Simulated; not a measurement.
# Ga5Al at 6 levels of theory: results, times and hardware

Ga5Al has 6 atoms, and is taken here as neutral and with spin multiplicity 1. A run at the CCSD(T)/def2-SVP level (178 basis functions) took 96 s, on 4 threads of an Arm Neoverse V2, building on an earlier run. Every run below took under five minutes.

Neighbour distances: Ga–Ga 2.51 to 2.83 Å, Ga–Al 2.57 to 2.71 Å. Single points, computed with an electronic-structure code. Settings: no search from other starts; started from an earlier run. Each one ran with 4 threads of an Arm Neoverse V2.

| Method | Basis | Energy (hartree) | Correlation energy (hartree) | HOMO–LUMO gap (eV) | Dipole (D) | Wall time | Notes |
| --- | --- | --- | --- | --- | --- | --- | --- |
| PBE-D4 | def2-TZVP (277 functions) | −9865.23001 | – | 0.56 | 0.64 | 5.5 s | also forces |
| r²SCAN-D4 | def2-TZVP (277 functions) | −9866.69530 | – | 0.73 | – | 11 s |  |
| B3LYP-D4 | def2-TZVP (277 functions) | −9867.05804 | – | 1.52 | – | 14 s |  |
| PBE0-D4 | def2-TZVP (277 functions) | −9865.40982 | – | 1.79 | – | 18 s |  |
| r²SCANh-D4 | def2-TZVP (277 functions) | −9866.63361 | – | 1.19 | – | 19 s |  |
| CCSD(T) | def2-SVP (178 functions) | −9857.96206 | −1.16061 | – | – | 96 s | 50 frozen orbitals |

No ratio to PBE-D4/def2-TZVP is drawn for the higher levels, since the runs differ in settings.

The CCSD(T)/def2-SVP run was launched with `dft run in.yaml --threads 4 --pin off --events-out ev --progress --plain --max-ram 4787MiB`.

Each time is the wall time of a single run on a shared host, where other jobs can slow it. The program was a development build of December 2026, and later builds may differ in speed. The results hold for the settings shown, and need not be converged.
